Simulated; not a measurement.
C2H2F: results and run times by method

C2H2F (SMILES C=[C-]F) has 5 atoms, and is taken here with a charge of −1 and with spin multiplicity 3, which need not be its ground state. A run at the CCSD(T)/def2-TZVPPD level (148 basis functions) finished in 59 s, on 2 threads of an Intel Xeon at 2.7 GHz. Every run below took under five minutes.

Neighbour distances: C–F 1.47 Å, C–C 1.39 Å, C–H 1.10 Å. Single points, computed with an electronic-structure code. Settings: unrestricted. Hardware for each run: 2 threads of an Intel Xeon at 2.7 GHz.

Method   Basis                        Energy (hartree)  Correlation energy (hartree)  Wall time  Notes
PBE0     def2-TZVPD (132 functions)   −176.98692        –                             2.2 s      also forces
CCSD(T)  def2-TZVPPD (148 functions)  −176.85204        −0.60425                      59 s       3 frozen orbitals

No ratio is drawn from the two times, since the runs differ in settings. The highest filled level lies above zero in at least one run, where the extra charge is then held only by the finite basis.

The CCSD(T)/def2-TZVPPD run was launched with:
    dft run input.yaml --threads 2 --pin off --max-ram 4350MiB --events-out events.jsonl --progress --plain --runs-dir runs

Times are wall-clock times, each measured once on a shared host, where other jobs can slow it. The times of the program are those of a development build of December 2026. Unless noted, its times include a search for a lower state from other starts. The results hold for the settings shown, and need not be converged.
